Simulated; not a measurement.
Timings for C3H10OSi: BLYP, CCSD(T) and more

C3H10OSi (SMILES CC(O)C[SiH3]) has 15 atoms, and is taken here as neutral and with spin multiplicity 1. A run at the CCSD(T)/def2-TZVPP level (306 basis functions) took 17 min, on 4 threads of an Arm Neoverse V2.

Neighbour distances include: Si–C 1.88 Å, C–O 1.42 Å, C–C 1.52 Å, Si–H 1.49 Å. Single points, computed with an electronic-structure code. Each run used 4 threads of an Arm Neoverse V2.

Method      Basis                       Energy (hartree)  Correlation energy (hartree)  HOMO–LUMO gap (eV)  Dipole (D)  Wall time  Notes
BLYP-D4     def2-TZVPP (306 functions)  −485.06153        –                             5.97                –           2.9 s
revPBE-D4   def2-TZVPP (306 functions)  −485.04305        –                             6.05                –           2.7 s
B97M-V      def2-TZVPP (306 functions)  −485.04120        –                             6.66                –           13 s
r²SCAN-D4   def2-TZVPP (306 functions)  −484.99654        –                             6.87                1.31        6.5 s      also forces
HSE06-D4    def2-TZVPP (306 functions)  −484.77266        –                             7.66                –           4.3 s
PBE0-D4     def2-TZVPP (306 functions)  −484.79135        –                             8.43                –           4.0 s
r²SCANh-D4  def2-TZVPP (306 functions)  −484.98719        –                             7.73                –           7.0 s
PBE-QIDH    def2-TZVPP (306 functions)  −484.67389        –                             –                   –           8.0 s      9 frozen orbitals
MP2         def2-QZVPP (598 functions)  −484.28480        −0.96212                      –                   –           42 s       9 frozen orbitals
RPA@PBE     def2-TZVPP (306 functions)  −484.77075        −1.52443                      –                   –           8.5 s      9 frozen orbitals
CCSD(T)     def2-TZVPP (306 functions)  −484.29700        −0.99266                      –                   –           17 min     9 frozen orbitals

With matching settings and hardware, PBE-QIDH/def2-TZVPP took about 2.8 times as long as BLYP-D4/def2-TZVPP, RPA@PBE/def2-TZVPP about 2.9 times and CCSD(T)/def2-TZVPP about 350 times. No ratio to BLYP-D4/def2-TZVPP is drawn for r²SCAN-D4/def2-TZVPP or MP2/def2-QZVPP, since the runs differ in settings.

The CCSD(T)/def2-TZVPP run was launched with:
    dft run in.yaml --threads 4 --pin off --events-out ev --progress --plain --max-ram 10444MiB

Times are wall-clock times, each measured once on a host shared with other jobs, which makes it rough. The times of the program are those of a development build of December 2026. Unless noted, its times include a search for a lower state from other starts. Results belong to these settings; their convergence is not shown here.
